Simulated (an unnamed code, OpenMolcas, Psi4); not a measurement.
# What CCSD cost for SnF4

SnF4 (SMILES [F][Sn]([F])([F])[F]) has 5 atoms, and is taken here as neutral and with spin multiplicity 3, which need not be its ground state. A run at the CCSD/def2-SVP level (82 basis functions) finished in 3.1 min in Psi4, on 1 thread of an Intel Xeon 6975P-C (Granite Rapids).

Neighbour distances: Sn–F 1.88 Å. Single points, computed with Psi4 1.11. Settings: def2-SVP (82 functions); unrestricted; core potential.

| Method | Energy (hartree) | Correlation energy (hartree) | Dipole (D) | Wall time | Hardware | Notes |
| --- | --- | --- | --- | --- | --- | --- |
| revPBE | −613.13648 | – | 0.00 | 86 s | 1 thread, Intel Xeon Platinum 8259CL (Cascade Lake) | also forces |
| TPSS | −613.16244 | – | 0.00 | 2.1 min | 1 thread, Intel Xeon Platinum 8259CL (Cascade Lake) |  |
| HF | −610.60406 | – | 4.92 | 9.0 s | 1 thread, AMD EPYC 7R43 (Zen 3) | also forces |
| B3LYP | −613.26464 | – | 0.00 | 89 s | 1 thread, Intel Xeon Platinum 8259CL (Cascade Lake) |  |
| BHLYP | −612.94506 | – | 3.74 | 57 s | 1 thread, Intel Xeon Platinum 8259CL (Cascade Lake) | also forces |
| B2PLYP | −612.59956 | – | – | 87 s | 1 thread, AMD EPYC 7R43 (Zen 3) | 8 frozen orbitals; density fitting for correlation |
| MP2 | −611.40786 | −0.80380 | – | 8.1 s | 1 thread, AMD EPYC 7R43 (Zen 3) | 8 frozen orbitals |
| MP3 | −611.40595 | −0.80190 | – | 18 s | 1 thread, AMD EPYC 7R43 (Zen 3) | 8 frozen orbitals |
| CCSD | −611.42426 | −0.82019 | – | 3.1 min | 1 thread, Intel Xeon 6975P-C (Granite Rapids) | 8 frozen orbitals |

At the same numerical settings on the same kind of machine, BHLYP took about 0.66 times as long as revPBE. A ratio under one can come from fewer iterations or a quieter host. No ratio to revPBE is drawn for the other higher levels, since the runs differ in hardware or settings. MP2 gives 98 % of the correlation energy of CCSD.

The geometry is the same as above. Single points, run with the unnamed code. Settings: def2-SVP (82 functions); unrestricted; core potential. Each run used 1 thread of an Arm Neoverse V1.

| Method | Energy (hartree) | Correlation energy (hartree) | Notes |
| --- | --- | --- | --- |
| PBE | −612.85634 | – |  |
| r²SCAN | −613.12999 | – |  |
| HF | −610.60408 | – |  |
| PBE0 | −612.81596 | – |  |
| RPA@PBE | −611.83068 | −1.40329 | 8 frozen orbitals |

No ratio to PBE is drawn for r²SCAN, PBE0 or RPA@PBE, because of searches for a lower state.

The geometry is the same as above. Single points, run with OpenMolcas 26.06. Settings: def2-SVP (82 functions); unrestricted; core potential. Each run used 1 thread of an Intel Xeon 6975P-C (Granite Rapids).

| Method | Energy (hartree) |
| --- | --- |
| revPBE | −613.13650 |
| r²SCAN | −613.12996 |
| B3LYP | −613.26465 |

The CCSD run was launched with `psi4 input.inp input.out -n 1`.

Each time is the wall time of a single run on a shared host, where other jobs can slow it. The unnamed code was a development build of December 2026. Results belong to these settings; their convergence is not shown here.
